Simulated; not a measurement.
# What PBE and CCSD(T) cost for AgN2H6

AgN2H6 has 9 atoms, and is taken here with a charge of +1 and with spin multiplicity 1. A run at the CCSD(T)/def2-TZVPP level (202 basis functions) took 76 s, on 4 threads of an Arm Neoverse V2, building on an earlier run. Every run below took under five minutes.

Neighbour distances: Ag–N 2.12 Å, N–H 1.02 Å. Single points, computed with an electronic-structure code. Settings: no search from other starts; core potential; started from an earlier run. Each one ran with 4 threads of an Arm Neoverse V2.

| Method | Basis | Energy (hartree) | Correlation energy (hartree) | HOMO–LUMO gap (eV) | Wall time | Notes |
| --- | --- | --- | --- | --- | --- | --- |
| BLYP-D4 | def2-TZVP (138 functions) | −259.92916 | – | 4.94 | 0.90 s |  |
| PBE-D4 | def2-TZVP (138 functions) | −259.87343 | – | 5.02 | 0.80 s |  |
| B97M-V | def2-TZVP (138 functions) | −259.96524 | – | 5.29 | 3.3 s |  |
| r²SCAN-D4 | def2-TZVP (138 functions) | −259.98384 | – | 5.59 | 1.6 s |  |
| HF | def2-TZVP (138 functions) | −258.41581 | – | 13.31 | 0.40 s |  |
| PBE0-D4 | def2-TZVP (138 functions) | −259.86455 | – | 7.30 | 1.0 s |  |
| r²SCANh-D4 | def2-TZVP (138 functions) | −259.96143 | – | 6.45 | 1.6 s |  |
| ωB97X-V | def2-TZVP (138 functions) | −259.93323 | – | 11.67 | 3.2 s |  |
| MP2 | def2-TZVP (138 functions) | −259.34520 | −0.92939 | – | 0.65 s | 2 frozen orbitals |
| RPA@PBE | def2-TZVP (138 functions) | −259.71950 | −1.34401 | – | 1.6 s | 2 frozen orbitals |
| CCSD(T) | def2-TZVPP (202 functions) | −259.58345 | −1.16215 | – | 76 s | 2 frozen orbitals |

No ratio to PBE-D4/def2-TZVP is drawn for the higher levels, because of different settings or a start from an earlier run.

The CCSD(T)/def2-TZVPP run was launched with `dft run in.yaml --threads 4 --pin off --events-out ev --progress --plain --max-ram 3916MiB`.

Times are wall-clock times, each measured once on a shared host, where other jobs can slow it. The program was a development build of December 2026, and later builds may differ in speed. The results hold for the settings shown, and need not be converged.
